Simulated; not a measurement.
# How long does PBE0 take for C4H6Cl4N2Sn?

C4H6Cl4N2Sn has 17 atoms, and is taken here as neutral and with spin multiplicity 3, which need not be its ground state. A run at the PBE0-D4/def2-TZVP level (420 basis functions) took 11 s, on one NVIDIA H100 GPU and 2 threads of an AMD EPYC 7R13 (Zen 3). Every run below took under a minute.

Neighbour distances include: Sn–Cl 2.39 to 2.40 Å, Sn–N 2.46 to 2.48 Å, C–N 1.17 Å, C–C 1.45 Å. Single points, run with an electronic-structure code. Settings: core potential. Each one ran with one NVIDIA H100 GPU and 2 threads of an AMD EPYC 7R13 (Zen 3).
- PBE-D4 (def2-TZVP, 420 functions; unrestricted; no search from other starts; density fitting; started from an earlier run): 12 s; energy −2319.77401 hartree
- r²SCAN-D4 (def2-TZVP, 420 functions; unrestricted; no search from other starts; density fitting; started from an earlier run): 13 s; energy −2320.64385 hartree
- PBE0-D4 (def2-TZVP, 420 functions; unrestricted; no search from other starts; density fitting): 11 s; energy −2319.90908 hartree
- ωB97M-V (def2-mTZVPP, 298 functions; restricted open-shell): 56 s; energy −2320.52784 hartree

No ratio to PBE-D4/def2-TZVP is drawn for r²SCAN-D4/def2-TZVP, PBE0-D4/def2-TZVP or ωB97M-V/def2-mTZVPP, because of different settings or a start from an earlier run.

The PBE0-D4/def2-TZVP run was launched with `dft run in.yaml --threads 2 --pin off --events-out ev --progress --plain --max-ram 32768MiB --backend cuda --devices 0, --max-vram 18GiB`.

Times are wall-clock times, each measured once on a shared host, where other jobs can slow it. Other jobs may have used the GPU too. The program was a development build of December 2026, and later builds may differ in speed. Unless noted, its times include a search for a lower state from other starts. Results belong to these settings; their convergence is not shown here.
